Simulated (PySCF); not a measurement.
# Timings for C2H6CsO2: LDA, PBE0 and more

C2H6CsO2 has 11 atoms, and is taken here with a charge of +1 and with spin multiplicity 1. A run at the PBE0-D3(BJ)/def2-TZVP level (189 basis functions) took 7.8 s in PySCF, on 1 thread of an Arm Neoverse V1. Every run below took under a minute.

Neighbour distances include: Cs–O 2.97 to 3.00 Å, Cs–C 3.69 to 3.91 Å, C–O 1.42 Å, C–C 1.51 Å. Single points, computed with PySCF 2.14.0 (with in-house routines). Settings: def2-TZVP (189 functions); density fitting; core potential. Each one ran with 1 thread of an Arm Neoverse V1.

| Method | Energy (hartree) | HOMO–LUMO gap (eV) | Wall time |
| --- | --- | --- | --- |
| LDA | −248.49512 | 5.77 | 12 s |
| BLYP-D3(BJ) | −250.29145 | 5.55 | 16 s |
| BHandHLYP | −250.19957 | 9.88 | 7.5 s |
| PBE0-D3(BJ) | −250.13128 | 7.91 | 7.8 s |

At the same numerical settings on the same kind of machine, PBE0-D3(BJ) took about 0.63 times as long as LDA. A ratio under one can come from fewer iterations or a quieter host.

Each time is the wall time of a single run on a host shared with other jobs, which makes it rough. Results belong to these settings; their convergence is not shown here.
